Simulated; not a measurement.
# CH9AlSi2 at 8 levels of theory: results, times and hardware

CH9AlSi2 (SMILES [AlH2][SiH2]C[SiH3]) has 13 atoms, and is taken here as neutral and with spin multiplicity 1. A run at the CCSD(T)/def2-TZVPP level (283 basis functions) needed 2.3 min, on 4 threads of an Arm Neoverse V1.

Neighbour distances include: Al–Si 2.47 Å, Si–C 1.85 to 1.91 Å, Si–H 1.48 to 1.53 Å, Al–H 1.59 Å. Single points, run with an electronic-structure code. Each run used 4 threads of an Arm Neoverse V1.

| Method | Basis | Energy (hartree) | Correlation energy (hartree) | HOMO–LUMO gap (eV) | Dipole (D) | Wall time | Notes |
| --- | --- | --- | --- | --- | --- | --- | --- |
| PBE-D4 | def2-TZVPP (283 functions) | −864.45486 | – | 4.02 | 2.11 | 3.3 s | also forces |
| r²SCAN-D4 | def2-TZVPP (283 functions) | −864.84904 | – | 4.52 | 2.17 | 6.5 s | also forces |
| B3LYP-D4 | def2-TZVPP (283 functions) | −865.04960 | – | 5.54 | 2.07 | 6.5 s | also forces |
| PBE0-D4 | def2-TZVPP (283 functions) | −864.55110 | – | 5.86 | – | 3.8 s |  |
| ωB97X-V | def2-TZVPP (283 functions) | −864.81679 | – | 10.06 | – | 11 s |  |
| B2PLYP | def2-TZVPP (283 functions) | −864.54625 | – | – | – | 7.0 s | 16 frozen orbitals |
| MP2 | def2-QZVPP (537 functions) | −863.50074 | −0.55770 | – | – | 29 s | 16 frozen orbitals |
| CCSD(T) | def2-TZVPP (283 functions) | −863.53009 | −0.61406 | – | – | 2.3 min | 16 frozen orbitals |

On like hardware and at like settings, r²SCAN-D4/def2-TZVPP took about 2.0 times as long as PBE-D4/def2-TZVPP, and B3LYP-D4/def2-TZVPP about 2.0 times. No ratio to PBE-D4/def2-TZVPP is drawn for the other higher levels, since the runs differ in settings.

The CCSD(T)/def2-TZVPP run was launched with `dft run in.yaml --threads 4 --pin off --events-out ev --progress --plain --max-ram 10444MiB`.

Times are wall-clock times, each measured once on a host shared with other jobs, which makes it rough. The program was a development build of December 2026, and later builds may differ in speed. Unless noted, its times include a search for a lower state from other starts. The results hold for the settings shown, and need not be converged.
